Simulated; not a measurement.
# CrNiAs: results and run times by method

The system is a crystal of composition CrNiAs. A run at the r²SCAN level (9 atoms, 6×6×9 k mesh) needed 11 s, on 4 threads of an AMD EPYC 9R45 (Zen 5). Every run below took under ten minutes.

Cell: 9 atoms, space group P-62m, edges of 6.102, 6.102 and 3.654 Å, angles of 90°, 90° and 120°, 13.09 Å³ per atom. Single points with forces and stress, run with an electronic-structure code.

| Method | Basis | k mesh | Gap (eV) | Pressure (GPa) | Largest force (eV/Å) | Net moment (μB) | Wall time | Hardware | Notes |
| --- | --- | --- | --- | --- | --- | --- | --- | --- | --- |
| LDA | PAW, 420 eV | 2×2×3 | none | −12.1 | 0.642 | – | 91 s | 4 threads, Arm Neoverse N1 | noncollinear spin; also fields on a grid |
| PBE | PAW, 420 eV | 6×6×10 | none | 3.7 | 0.705 | 8.61 | 7.2 min | 2 threads, Intel Xeon at 2.5 GHz (Skylake/Cascade Lake) | spin-polarised; also Bader charges, populations and fields on a grid |
| r²SCAN | PAW (an earlier set), 500 eV | 6×6×9 | none | −12.2 | 0.659 | – | 11 s | 4 threads, AMD EPYC 9R45 (Zen 5) | no spin polarisation |

No ratio to PBE is drawn for r²SCAN, since the runs differ in hardware and settings. The forces show that the atoms are well away from equilibrium.

The r²SCAN run was launched with `dft run input.yaml --threads 4 --pin off --max-ram 10240MiB --backend cpu --events-out ev --progress --plain --runs-dir out`.

Each time is the wall time of a single run on a host shared with other jobs, which makes it rough. The times of the program are those of a development build of December 2026. With spin, its times can include a search for a lower state. The 2×2×3 mesh is coarse, and a denser one would cost more. The results hold for the settings shown, and need not be converged.
